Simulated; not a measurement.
# What HF and r²SCAN cost for CH7GaMgSi

CH7GaMgSi has 11 atoms, and is taken here as neutral and with spin multiplicity 1. A run at the r²SCAN-D4/def2-SVP level (117 basis functions) finished in 2.9 s, on 2 threads of an Arm Neoverse V1. Every run below took under ten seconds.

Neighbour distances include: Mg–Si 2.53 Å, Si–C 1.92 Å, Si–H 1.50 Å, Mg–H 1.58 Å. No bond of normal length joins CH5MgSi, Ga, H and H, which come within 2.26 Å. Single points, computed with an electronic-structure code. Each run used 2 threads of an Arm Neoverse V1.

| Method | Basis | Energy (hartree) | Wall time | Notes |
| --- | --- | --- | --- | --- |
| r²SCAN-D4 | def2-SVP (117 functions) | −2456.08827 | 2.9 s | no search from other starts |
| HF | STO-3G (48 functions) | −2424.76888 | 1.6 s |  |

No ratio is drawn from the two times, since the runs differ in settings.

The r²SCAN-D4/def2-SVP run was launched with `dft run input.yaml --threads 2 --pin off --max-ram 4350MiB --events-out events.jsonl --progress --plain --runs-dir runs`.

Times are wall-clock times, each measured once on a shared host, where other jobs can slow it. The times of the program are those of a development build of December 2026. Unless noted, its times include a search for a lower state from other starts. The results hold for the settings shown, and need not be converged.
